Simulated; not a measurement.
Ti2Si4: results and run times by method

Ti2Si4 has 6 atoms, and is taken here as neutral and with spin multiplicity 1. A run at the CCSD(T)/def2-SVP level (134 basis functions) needed 84 s, on 4 threads of an Intel Xeon Platinum 8259CL (Cascade Lake), building on an earlier run. Every run below took under five minutes.

Neighbour distances: Ti–Ti 2.78 Å, Ti–Si 2.35 to 2.72 Å, Si–Si 2.35 to 2.48 Å. Single points, computed with an electronic-structure code. Settings: no search from other starts; started from an earlier run. Hardware for each run: 4 threads of an Intel Xeon Platinum 8259CL (Cascade Lake).

Method     Basis                      Energy (hartree)  Correlation energy (hartree)  HOMO–LUMO gap (eV)  Dipole (D)  Wall time  Notes
PBE-D4     def2-TZVP (238 functions)  −2855.90300       –                             0.84                5.38        5.0 s      also forces
r²SCAN-D4  def2-TZVP (238 functions)  −2856.71288       –                             1.01                –           9.5 s
B3LYP-D4   def2-TZVP (238 functions)  −2856.93884       –                             2.17                –           8.5 s
PBE0-D4    def2-TZVP (238 functions)  −2855.96934       –                             2.48                –           8.5 s
PBE-QIDH   def2-TZVP (238 functions)  −2855.37778       –                             –                   –           20 s       30 frozen orbitals
CCSD(T)    def2-SVP (134 functions)   −2852.85109       −1.17011                      –                   –           84 s       30 frozen orbitals

No ratio to PBE-D4/def2-TZVP is drawn for the higher levels, since the runs differ in settings. The T1 diagnostic reaches 0.097, so coupled cluster is less dependable here than usual.

The CCSD(T)/def2-SVP run was launched with:
    dft run in.yaml --threads 4 --pin off --events-out ev --progress --plain --max-ram 4787MiB

Each time is the wall time of a single run on a shared host, where other jobs can slow it. The times of the program are those of a development build of December 2026. The results hold for the settings shown, and need not be converged.
